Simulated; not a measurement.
Timings for Si2H6Te: PBE, PBE0 and more

Si2H6Te has 9 atoms, and is taken here as neutral and with spin multiplicity 3, which need not be its ground state. A run at the PBE0-D4/def2-TZVP level (160 basis functions) took 3.9 s, on 4 threads of an Intel Xeon Platinum 8259CL (Cascade Lake). Every run below took under ten seconds.

Neighbour distances: Si–Te 2.51 Å, Si–H 1.49 Å. Single points, run with an electronic-structure code. Settings: def2-TZVP (160 functions); unrestricted; no search from other starts; core potential. Hardware for each run: 4 threads of an Intel Xeon Platinum 8259CL (Cascade Lake).

Method     Energy (hartree)  Wall time  Notes
PBE-D4     −850.20494        2.3 s      started from an earlier run
r²SCAN-D4  −850.56387        4.6 s      started from an earlier run
PBE0-D4    −850.28240        3.9 s

No ratio to PBE-D4 is drawn for r²SCAN-D4 or PBE0-D4, because of different settings or a start from an earlier run.

The PBE0-D4 run was launched with:
    dft run in.yaml --threads 4 --pin off --events-out ev --progress --plain --max-ram 3916MiB

Times are wall-clock times, each measured once on a host shared with other jobs, which makes it rough. The program was a development build of December 2026, and later builds may differ in speed. Results belong to these settings; their convergence is not shown here.
